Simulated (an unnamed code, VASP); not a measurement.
Timings for Ge6: PBEsol and more

The system is an interface cell of composition Ge6.

Cell: 6 atoms, edges of 4.013, 4.013 and 9.817 Å, angles of 90°, 90° and 120°. Single points with forces and stress, computed with VASP 6.6.1. Settings: no spin polarisation.

Method  Basis               k mesh  Gap (eV)  Wall time  Hardware
PBEsol  PAW (Ge_d), 410 eV  6×6×3   0.02      60 s       1 MPI rank, AMD EPYC (Zen 5)
r²SCAN  PAW (Ge_d), 450 eV  4×4×2   0.31      2.0 min    1 MPI rank, Intel Xeon Platinum 8488C (Sapphire Rapids)

No cost ratio is given, since the runs differ in hardware and settings. The time of r²SCAN includes a first step with PBE, which took 28 s.

Another structure of this composition: 6 atoms, edges of 3.842, 3.842 and 9.983 Å, angles of 90°, 90° and 120°. Single point with forces, populations, fields on a grid and analysis of states, run with the unnamed code. Settings: plane waves to 420 eV with fully relativistic PAW; a 4×4×2 k mesh; noncollinear spin; HSE06+SOC. Result: gap 0.47 eV, largest force 0.052 eV/Å.

The HSE06+SOC run was launched with:
    dft run in.yaml --threads 2 --pin off --max-ram 30400MiB --runs-dir r --events-out ev --progress --plain --backend cuda --devices 0, --max-vram 18GiB

Times are wall-clock times, each measured once on a host shared with other jobs, which makes it rough. The unnamed code was a development build of December 2026. Gaps lie between the cell's highest filled and lowest empty level on the k mesh. Results belong to these settings; their convergence is not shown here.
